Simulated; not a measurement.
# What HF and r²SCAN cost for C3H2FSn

C3H2FSn has 7 atoms, and is taken here as neutral and with spin multiplicity 2. A run at the r²SCAN-D4/def2-SVP level (92 basis functions) took 1.8 s, on 2 threads of an Intel Xeon 6975P-C (Granite Rapids). Every run below took under ten seconds.

Neighbour distances: Sn–C 2.22 to 2.64 Å, C–F 1.35 Å, C–C 1.39 Å, C–H 1.08 Å. Single points, computed with an electronic-structure code. Settings: unrestricted. Each run used 2 threads of an Intel Xeon 6975P-C (Granite Rapids).
- r²SCAN-D4 (def2-SVP, 92 functions; no search from other starts; core potential): 1.8 s; energy −429.36950 hartree
- HF (STO-3G, 49 functions): 1.6 s; energy −6174.61081 hartree

No ratio is drawn from the two times, since the runs differ in settings. ⟨S²⟩ of the unrestricted determinant reaches 1.07, against 0.75 for a pure spin state.

The r²SCAN-D4/def2-SVP run was launched with `dft run input.yaml --threads 2 --pin off --max-ram 4350MiB --events-out events.jsonl --progress --plain --runs-dir runs`.

Each time is the wall time of a single run on a host shared with other jobs, which makes it rough. The times of the program are those of a development build of December 2026. Unless noted, its times include a search for a lower state from other starts. Results belong to these settings; their convergence is not shown here.
